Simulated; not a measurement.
# How long does CCSD(T) take for C2H10OSSi3?

C2H10OSSi3 (SMILES C=CS[SiH2][SiH2]O[SiH3]) has 17 atoms, and is taken here as neutral and with spin multiplicity 1. A run at the CCSD(T)/def2-SVP level (164 basis functions) finished in 31 s, on 4 threads of an Arm Neoverse V2. Every run below took under a minute.

Neighbour distances include: Si–S 2.18 Å, Si–Si 2.35 Å, C–S 1.78 Å, Si–O 1.66 Å. Single points, computed with an electronic-structure code. Each one ran with 4 threads of an Arm Neoverse V2.

| Method | Basis | Energy (hartree) | Correlation energy (hartree) | Wall time | Notes |
| --- | --- | --- | --- | --- | --- |
| MP2 | def2-TZVPP (401 functions) | −1422.04991 | −1.10641 | 13 s | 23 frozen orbitals |
| CCSD(T) | def2-SVP (164 functions) | −1421.30224 | −0.99712 | 31 s | 23 frozen orbitals |

No ratio is drawn from the two times, since the runs differ in settings.

Another geometry was used too. Neighbour distances include: Si–S 2.16 Å, Si–Si 2.29 Å, C–S 1.76 Å, Si–O 1.62 Å. Single point, computed with an electronic-structure code. Settings: def2-SVP (164 functions); no search from other starts. r²SCAN-D4 took 2.2 s on 4 threads of an Arm Neoverse V2. Result: energy −1423.46140 hartree.

The CCSD(T)/def2-SVP run was launched with `dft run input.yaml --threads 4 --pin off --max-ram 7830MiB --events-out events.jsonl --progress --plain --runs-dir runs`.

Each time is the wall time of a single run on a host shared with other jobs, which makes it rough. The times of the program are those of a development build of December 2026. Unless noted, its times include a search for a lower state from other starts. Results belong to these settings; their convergence is not shown here.
